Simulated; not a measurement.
# How long does HSE06 take for Si20C20PH3?

The system is a slab of composition Si20C20PH3. A run at the HSE06-D3(BJ) level (44 atoms, 3×2×1 k mesh) took 7.9 min, on 4 threads of an Arm Neoverse V2. Every run below took under ten minutes.

Cell: 44 atoms, edges of 6.166, 8.720 and 21.666 Å, angles of 90°. Single points, computed with an electronic-structure code. Settings: a 3×2×1 k mesh; no spin polarisation.

| Method | Basis | Gap (eV) | Largest force (eV/Å) | Wall time | Hardware | Notes |
| --- | --- | --- | --- | --- | --- | --- |
| PBE | PAW, 420 eV | 0.02 | 3.340 | 22 s | 4 threads, Arm Neoverse V2 | also forces |
| RPBE | PAW, 420 eV | 0.02 | 3.275 | 23 s | 4 threads, Arm Neoverse V2 | also forces |
| r²SCAN | PAW, 500 eV | 0.10 | 3.801 | 52 s | 4 threads, Arm Neoverse V2 | also forces |
| HSE06-D3(BJ) | PAW, 420 eV | 0.55 | – | 7.9 min | 4 threads, Arm Neoverse V2 |  |
| HSE06-D3(BJ) | PAW, 420 eV | 0.55 | – | 25 s | 1 × NVIDIA H100 + 2 threads, AMD EPYC 7R13 (Zen 3) |  |

No ratio to PBE is drawn for r²SCAN, HSE06-D3(BJ) (CPU) or HSE06-D3(BJ) (GPU), since the runs differ in hardware or settings. The gap is 0.53 eV wider with HSE06-D3(BJ) (CPU) than with PBE. The forces show that the atoms are well away from equilibrium.

The HSE06-D3(BJ) (CPU) run was launched with `dft run input.yaml --threads 4 --pin off --max-ram 8192MiB --backend cpu --events-out ev --progress --plain --runs-dir out`.

Times are wall-clock times, each measured once on a host shared with other jobs, which makes it rough. Other jobs may have used the GPU too. The program was a development build of December 2026, and later builds may differ in speed. Gaps lie between the cell's highest filled and lowest empty level on the k mesh. Results belong to these settings; their convergence is not shown here.
